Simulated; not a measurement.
# How long does r²SCAN take for C4H6F8O3Ru?

C4H6F8O3Ru has 22 atoms, and is taken here as neutral and with spin multiplicity 1. A run at the r²SCAN-D4/def2-SVP level (271 basis functions) needed 2.5 s, on 8 threads of an Intel Xeon 6975P-C (Granite Rapids). Every run below took under ten seconds.

Neighbour distances include: Ru–F 1.86 Å, Ru–O 1.86 to 2.31 Å, Ru–C 1.96 to 2.01 Å, C–F 1.32 to 1.36 Å. No bond of normal length joins C4H4F8O2Ru and H2O, which come within 1.68 Å. Single points, computed with an electronic-structure code. Hardware for each run: 8 threads of an Intel Xeon 6975P-C (Granite Rapids).

| Method | Basis | Energy (hartree) | HOMO–LUMO gap (eV) | Wall time | Notes |
| --- | --- | --- | --- | --- | --- |
| r²SCAN-D4 | def2-SVP (271 functions) | −1273.95698 | 0.59 | 2.5 s | no search from other starts; core potential |
| HF | STO-3G (108 functions) | −5556.58644 | – | 2.7 s |  |

No ratio is drawn from the two times, since the runs differ in settings.

The r²SCAN-D4/def2-SVP run was launched with `dft run input.yaml --threads 8 --pin off --max-ram 27840MiB --events-out events.jsonl --progress --plain --runs-dir runs`.

Each time is the wall time of a single run on a shared host, where other jobs can slow it. The program was a development build of December 2026, and later builds may differ in speed. Unless noted, its times include a search for a lower state from other starts. Results belong to these settings; their convergence is not shown here.
